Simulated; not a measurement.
# How long does CCSD(T) take for CH7NSSi?

CH7NSSi (SMILES NCS[SiH3]) has 11 atoms, and is taken here as neutral and with spin multiplicity 1. A run at the CCSD(T)/def2-TZVPP level (244 basis functions) needed 47 s, on 4 threads of an Intel Xeon at 2.6 GHz.

Neighbour distances include: Si–S 2.12 Å, C–S 1.83 Å, C–N 1.44 Å, Si–H 1.48 to 1.49 Å. Single points, computed with an electronic-structure code. Each run used 4 threads of an Intel Xeon at 2.6 GHz.

| Method | Basis | Energy (hartree) | Correlation energy (hartree) | HOMO–LUMO gap (eV) | Dipole (D) | Wall time | Notes |
| --- | --- | --- | --- | --- | --- | --- | --- |
| BLYP-D4 | def2-TZVPP (244 functions) | −784.78428 | – | 4.90 | – | 1.6 s |  |
| revPBE-D4 | def2-TZVPP (244 functions) | −784.68437 | – | 4.96 | – | 1.6 s |  |
| B97M-V | def2-TZVPP (244 functions) | −784.63658 | – | 5.51 | – | 5.5 s |  |
| r²SCAN-D4 | def2-TZVPP (244 functions) | −784.71170 | – | 5.51 | 2.50 | 3.4 s | also forces |
| HSE06-D4 | def2-TZVPP (244 functions) | −784.43294 | – | 6.27 | – | 2.6 s |  |
| PBE0-D4 | def2-TZVPP (244 functions) | −784.45311 | – | 7.04 | – | 2.2 s |  |
| ωB97X-V | def2-TZVPP (244 functions) | −784.68761 | – | 11.42 | – | 5.5 s |  |
| PBE-QIDH | def2-TZVPP (244 functions) | −784.26316 | – | – | – | 3.8 s | 12 frozen orbitals |
| MP2 | def2-QZVPP (464 functions) | −783.69920 | −0.74816 | – | – | 15 s | 12 frozen orbitals |
| RPA@PBE | def2-TZVPP (244 functions) | −784.07285 | −1.19880 | – | – | 3.3 s | 12 frozen orbitals |
| CCSD(T) | def2-TZVPP (244 functions) | −783.70537 | −0.77955 | – | – | 47 s | 12 frozen orbitals |

With matching settings and hardware, PBE-QIDH/def2-TZVPP took about 2.3 times as long as BLYP-D4/def2-TZVPP, RPA@PBE/def2-TZVPP about 2.0 times and CCSD(T)/def2-TZVPP about 29 times. No ratio to BLYP-D4/def2-TZVPP is drawn for r²SCAN-D4/def2-TZVPP or MP2/def2-QZVPP, since the runs differ in settings.

The CCSD(T)/def2-TZVPP run was launched with `dft run in.yaml --threads 4 --pin off --events-out ev --progress --plain --max-ram 10444MiB`.

Each time is the wall time of a single run on a host shared with other jobs, which makes it rough. The times of the program are those of a development build of December 2026. Unless noted, its times include a search for a lower state from other starts. Results belong to these settings; their convergence is not shown here.
